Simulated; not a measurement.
# LaB12 at 3 levels of theory: results, times and hardware

LaB12 has 13 atoms, and is taken here as neutral and with spin multiplicity 2. A run at the PBE0-D4/def2-TZVP level (412 basis functions) needed 57 s, on 4 threads of an Arm Neoverse V2, building on an earlier run. Every run below took under a minute.

Neighbour distances: La–B 2.35 to 2.58 Å, B–B 1.55 to 1.98 Å. Single points, computed with an electronic-structure code. Settings: def2-TZVP (412 functions); unrestricted; no search from other starts; core potential; started from an earlier run. Each run used 4 threads of an Arm Neoverse V2.

| Method | Energy (hartree) | Dipole (D) | Wall time | Notes |
| --- | --- | --- | --- | --- |
| PBE-D4 | −329.21781 | 13.35 | 20 s | also forces |
| r²SCAN-D4 | −329.46483 | – | 44 s |  |
| PBE0-D4 | −329.22478 | – | 57 s |  |

No ratio to PBE-D4 is drawn for r²SCAN-D4 or PBE0-D4, since the runs differ in settings.

The PBE0-D4 run was launched with `dft run in.yaml --threads 4 --pin off --events-out ev --progress --plain --max-ram 6963MiB`.

Each time is the wall time of a single run on a shared host, where other jobs can slow it. The program was a development build of December 2026, and later builds may differ in speed. Results belong to these settings; their convergence is not shown here.
